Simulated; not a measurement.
# The cost of calculations on AlSiH3ClF

AlSiH3ClF (SMILES [F][Al]([SiH3])[Cl]) has 7 atoms, and is taken here as neutral and with spin multiplicity 3, which need not be its ground state. A run at the PBE0/def2-TZVPD level (199 basis functions) took 11 s, on 2 threads of an Arm Neoverse V2. Every run below took under a minute.

Neighbour distances: Al–Cl 2.10 Å, Al–Si 2.43 Å, Al–F 1.67 Å, Si–H 1.49 Å. Single point, computed with an electronic-structure code. Settings: def2-TZVPD (199 functions); unrestricted. PBE0 took 11 s on 2 threads of an Arm Neoverse V2. Result: energy −1093.33762 hartree.

Another geometry was used too. Neighbour distances: Al–Cl 2.04 Å, Al–Si 2.41 Å, Al–F 1.66 Å, Si–H 1.47 to 1.48 Å. Single point, computed with an electronic-structure code. Settings: def2-SVP (83 functions); unrestricted; no search from other starts. r²SCAN-D4 took 3.3 s on 2 threads of an Arm Neoverse V2. Result: energy −1093.21544 hartree.

The PBE0/def2-TZVPD run was launched with `dft run input.yaml --threads 2 --pin off --max-ram 4350MiB --events-out events.jsonl --progress --plain --runs-dir runs`.

Each time is the wall time of a single run on a shared host, where other jobs can slow it. The times of the program are those of a development build of December 2026. Unless noted, its times include a search for a lower state from other starts. The results hold for the settings shown, and need not be converged.
